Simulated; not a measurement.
# The cost of calculations on C5H6BClO

C5H6BClO (SMILES COC1=CB(Cl)C=C1) has 14 atoms, and is taken here as neutral and with spin multiplicity 1. A run at the CCSD(T)/def2-SVP level (146 basis functions) took 64 s, on 2 threads of an Arm Neoverse V2. Every run below took under five minutes.

Neighbour distances include: B–Cl 1.76 Å, C–O 1.34 to 1.43 Å, C–C 1.35 to 1.51 Å, B–C 1.54 to 1.60 Å. Single points, computed with an electronic-structure code. Each one ran with 2 threads of an Arm Neoverse V2.

| Method | Basis | Energy (hartree) | Correlation energy (hartree) | Wall time | Notes |
| --- | --- | --- | --- | --- | --- |
| MP2 | def2-TZVPP (343 functions) | −753.30983 | −1.30775 | 19 s | 12 frozen orbitals |
| CCSD(T) | def2-SVP (146 functions) | −752.66789 | −1.14908 | 64 s | 12 frozen orbitals |

No ratio is drawn from the two times, since the runs differ in settings.

Another geometry was used too. Neighbour distances include: B–Cl 1.69 Å, C–O 1.34 to 1.41 Å, C–C 1.33 to 1.49 Å, B–C 1.54 to 1.59 Å. Single point, run with an electronic-structure code. Settings: def2-SVP (146 functions); no search from other starts. r²SCAN-D4 took 3.3 s on 2 threads of an Arm Neoverse V2. Result: energy −753.85524 hartree, HOMO–LUMO gap 2.32 eV.

The CCSD(T)/def2-SVP run was launched with `dft run input.yaml --threads 2 --pin off --max-ram 5220MiB --events-out events.jsonl --progress --plain --runs-dir runs`.

Each time is the wall time of a single run on a shared host, where other jobs can slow it. The times of the program are those of a development build of December 2026. Unless noted, its times include a search for a lower state from other starts. Results belong to these settings; their convergence is not shown here.
